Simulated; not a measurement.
# Timings for C10H24F2HfN6: PBE, PBE0 and more

C10H24F2HfN6 has 43 atoms, and is taken here as neutral and with spin multiplicity 3, which need not be its ground state. A run at the PBE0-D4/def2-TZVP level (742 basis functions) needed 16 s, on one NVIDIA H100 GPU and 2 threads of an AMD EPYC 7R13 (Zen 3). Every run below took under a minute.

Neighbour distances include: Hf–F 1.95 Å, Hf–N 2.22 to 2.26 Å, Hf–C 2.69 Å, C–N 1.34 to 1.45 Å. Single points, computed with an electronic-structure code. Settings: def2-TZVP (742 functions); unrestricted; no search from other starts; density fitting; core potential. Each run used one NVIDIA H100 GPU and 2 threads of an AMD EPYC 7R13 (Zen 3).
- PBE-D4 (started from an earlier run): 15 s; energy −971.17339 hartree
- r²SCAN-D4 (started from an earlier run): 19 s; energy −971.75708 hartree
- PBE0-D4: 16 s; energy −971.18359 hartree

No ratio to PBE-D4 is drawn for r²SCAN-D4 or PBE0-D4, because of different settings or a start from an earlier run.

The PBE0-D4 run was launched with `dft run in.yaml --threads 2 --pin off --events-out ev --progress --plain --max-ram 32768MiB --backend cuda --devices 0, --max-vram 18GiB`.

Each time is the wall time of a single run on a shared host, where other jobs can slow it. Other jobs may have used the GPU too. The times of the program are those of a development build of December 2026. Results belong to these settings; their convergence is not shown here.
